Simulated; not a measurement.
# The cost of calculations on CH4FSn

CH4FSn has 7 atoms, and is taken here with a charge of +1 and with spin multiplicity 1. A run at the CCSD(T)/def2-TZVPP level (168 basis functions) needed 66 s, on 2 threads of an Arm Neoverse V1. Every run below took under five minutes.

Neighbour distances: Sn–F 2.45 Å, Sn–C 2.13 Å, F–H 0.93 Å, C–H 1.09 to 1.10 Å. Single points, run with an electronic-structure code. Settings: def2-TZVPP (168 functions); core potential. Each run used 2 threads of an Arm Neoverse V1.
- PBE-D4: 1.9 s; energy −354.30916 hartree
- r²SCAN-D4: 4.2 s; energy −354.47013 hartree
- B3LYP-D4: 2.4 s; energy −354.54747 hartree
- PBE0-D4: 2.4 s; energy −354.32197 hartree, HOMO–LUMO gap 4.29 eV
- ωB97M-V: 9.0 s; energy −354.35927 hartree
- CCSD(T) (6 frozen orbitals): 66 s; energy −353.58041 hartree, correlation energy −0.76551 hartree

With matching settings and hardware, r²SCAN-D4 took about 2.2 times as long as PBE-D4, ωB97M-V about 4.7 times and CCSD(T) about 34 times.

The CCSD(T) run was launched with `dft run in.yaml --threads 2 --pin off --events-out ev --progress --plain --max-ram 4352MiB`.

Times are wall-clock times, each measured once on a shared host, where other jobs can slow it. The program was a development build of December 2026, and later builds may differ in speed. Unless noted, its times include a search for a lower state from other starts. Results belong to these settings; their convergence is not shown here.
